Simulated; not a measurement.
Timings for SnH4Se2: r²SCAN, CCSD(T) and more

SnH4Se2 (SMILES [SeH][Se][SnH3]) has 7 atoms, and is taken here as neutral and with spin multiplicity 1. A run at the CCSD(T)/def2-SVP level (110 basis functions) needed 21 s, on 2 threads of an Arm Neoverse V1. Every run below took under a minute.

Neighbour distances: Sn–Se 2.56 Å, Se–Se 2.35 Å, Sn–H 1.71 to 1.72 Å, Se–H 1.48 Å. Single points, run with an electronic-structure code. Settings: core potential. Each one ran with 2 threads of an Arm Neoverse V1.

Method   Basis                       Energy (hartree)  Correlation energy (hartree)  Wall time  Notes
MP2      def2-TZVPP (202 functions)  −5016.26580       −0.87777                      9.6 s      22 frozen orbitals
CCSD(T)  def2-SVP (110 functions)    −5015.41318       −0.63419                      21 s       22 frozen orbitals

No cost ratio is given, since the runs differ in settings.

Another geometry was used too. Neighbour distances: Sn–Se 2.56 Å, Se–Se 2.28 Å, Sn–H 1.67 to 1.68 Å, Se–H 1.46 Å. Single point, computed with an electronic-structure code. Settings: def2-SVP (110 functions); no search from other starts; core potential. r²SCAN-D4 took 3.3 s on 2 threads of an Arm Neoverse V1. Result: energy −5019.29664 hartree, HOMO–LUMO gap 3.77 eV.

The CCSD(T)/def2-SVP run was launched with:
    dft run input.yaml --threads 2 --pin off --max-ram 5220MiB --events-out events.jsonl --progress --plain --runs-dir runs

Each time is the wall time of a single run on a host shared with other jobs, which makes it rough. The times of the program are those of a development build of December 2026. Unless noted, its times include a search for a lower state from other starts. The results hold for the settings shown, and need not be converged.
